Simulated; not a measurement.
# MoB6: results and run times by method

MoB6 has 7 atoms, and is taken here with a charge of +1 and with spin multiplicity 2. A run at the CCSD(T)/def2-SVP level (115 basis functions) took 45 s, on 4 threads of an Arm Neoverse V2, building on an earlier run. Every run below took under a minute.

Neighbour distances: Mo–B 1.96 to 2.80 Å, B–B 1.56 to 1.75 Å. Single points, computed with an electronic-structure code. Settings: unrestricted; no search from other starts; core potential; started from an earlier run. Hardware for each run: 4 threads of an Arm Neoverse V2.

| Method | Basis | Energy (hartree) | Correlation energy (hartree) | Wall time | Notes |
| --- | --- | --- | --- | --- | --- |
| PBE-D4 | def2-TZVP (226 functions) | −216.67460 | – | 5.0 s |  |
| r²SCAN-D4 | def2-TZVP (226 functions) | −216.80215 | – | 13 s |  |
| B3LYP-D4 | def2-TZVP (226 functions) | −216.88300 | – | 9.0 s |  |
| HSE06-D4 | def2-TZVP (226 functions) | −216.62843 | – | 8.5 s |  |
| PBE0-D4 | def2-TZVP (226 functions) | −216.63893 | – | 9.5 s | also forces |
| MP2 | def2-TZVP (226 functions) | −216.08632 | −0.95085 | 6.5 s | 6 frozen orbitals |
| RPA@PBE | def2-TZVP (226 functions) | −216.55783 | −1.52119 | 9.5 s | 6 frozen orbitals |
| CCSD(T) | def2-SVP (115 functions) | −215.83572 | −0.88040 | 45 s | 6 frozen orbitals |

No ratio to PBE-D4/def2-TZVP is drawn for the higher levels, because of different settings or a start from an earlier run. ⟨S²⟩ of the unrestricted determinant reaches 2.01, against 0.75 for a pure spin state. The T1 diagnostic reaches 0.074, so coupled cluster is less dependable here than usual.

The CCSD(T)/def2-SVP run was launched with `dft run in.yaml --threads 4 --pin off --events-out ev --progress --plain --max-ram 4787MiB`.

Times are wall-clock times, each measured once on a shared host, where other jobs can slow it. The times of the program are those of a development build of December 2026. The results hold for the settings shown, and need not be converged.
